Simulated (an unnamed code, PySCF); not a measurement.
# Timings for C5H6F2OSi: r²SCAN, CCSD(T) and more

C5H6F2OSi (SMILES C#CC=CCO[SiH](F)F) has 15 atoms, and is taken here as neutral and with spin multiplicity 1. A run at the CCSD(T)/def2-SVP level (160 basis functions) finished in 67 s in the unnamed code, on 4 threads of an Arm Neoverse V1. Every run below took under five minutes.

Neighbour distances include: Si–F 1.61 to 1.62 Å, Si–O 1.64 Å, C–O 1.41 Å, C–C 1.22 to 1.50 Å. Single points, computed with the unnamed code. Each run used 4 threads of an Arm Neoverse V1.

| Method | Basis | Energy (hartree) | Correlation energy (hartree) | Wall time | Notes |
| --- | --- | --- | --- | --- | --- |
| MP2 | def2-TZVPP (374 functions) | −757.44255 | −1.63161 | 15 s | 13 frozen orbitals |
| CCSD(T) | def2-SVP (160 functions) | −756.51293 | −1.38329 | 67 s | 13 frozen orbitals |

No cost ratio is given, since the runs differ in settings.

Another geometry was used too. Neighbour distances include: Si–F 1.59 to 1.60 Å, Si–O 1.59 Å, C–O 1.41 Å, C–C 1.20 to 1.49 Å. NMR calculation with field gradients, run with PySCF 2.14.0 (with in-house routines). Settings: pcSseg-1 (190 functions); density fitting; PBE0. Result: mean C shielding 84.1 ppm, mean H shielding 26.83 ppm, HOMO–LUMO gap 6.12 eV.

Another geometry was used too. Neighbour distances include: Si–F 1.59 to 1.60 Å, Si–O 1.59 Å, C–O 1.41 Å, C–C 1.20 to 1.50 Å. Single point, run with the unnamed code. Settings: def2-SVP (160 functions); no search from other starts. r²SCAN-D4 took 2.3 s on 4 threads of an Arm Neoverse V1. Result: energy −757.89353 hartree.

The CCSD(T)/def2-SVP run was launched with `dft run input.yaml --threads 4 --pin off --max-ram 7830MiB --events-out events.jsonl --progress --plain --runs-dir runs`.

Each time is the wall time of a single run on a shared host, where other jobs can slow it. The times of the unnamed code are those of a development build of December 2026. Unless noted, its times include a search for a lower state from other starts. Results belong to these settings; their convergence is not shown here.
